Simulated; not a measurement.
# How long does PBE0 take for C2H6OZn?

C2H6OZn has 10 atoms, and is taken here with a charge of −1 and with spin multiplicity 2. A run at the PBE0-D4/def2-TZVPD level (219 basis functions) took 26 s, on 4 threads of an Intel Xeon at 2.7 GHz, building on an earlier run.

Neighbour distances: Zn–O 1.79 Å, Zn–C 1.93 Å, C–O 1.40 Å, C–H 1.11 to 1.12 Å. Single points, run with an electronic-structure code. Settings: def2-TZVPD (219 functions); unrestricted; no search from other starts; started from an earlier run. Hardware for each run: 4 threads of an Intel Xeon at 2.7 GHz.
- PBE-D4: 22 s; energy −1934.03319 hartree
- r²SCAN-D4: 34 s; energy −1934.38245 hartree
- PBE0-D4: 26 s; energy −1934.05646 hartree

No ratio to PBE-D4 is drawn for r²SCAN-D4 or PBE0-D4, because of a start from an earlier run. The highest filled level lies above zero in at least one run, where the extra charge is then held only by the finite basis.

The PBE0-D4 run was launched with `dft run in.yaml --threads 4 --pin off --events-out ev --progress --plain --max-ram 3916MiB`.

Times are wall-clock times, each measured once on a shared host, where other jobs can slow it. The program was a development build of December 2026, and later builds may differ in speed. The results hold for the settings shown, and need not be converged.
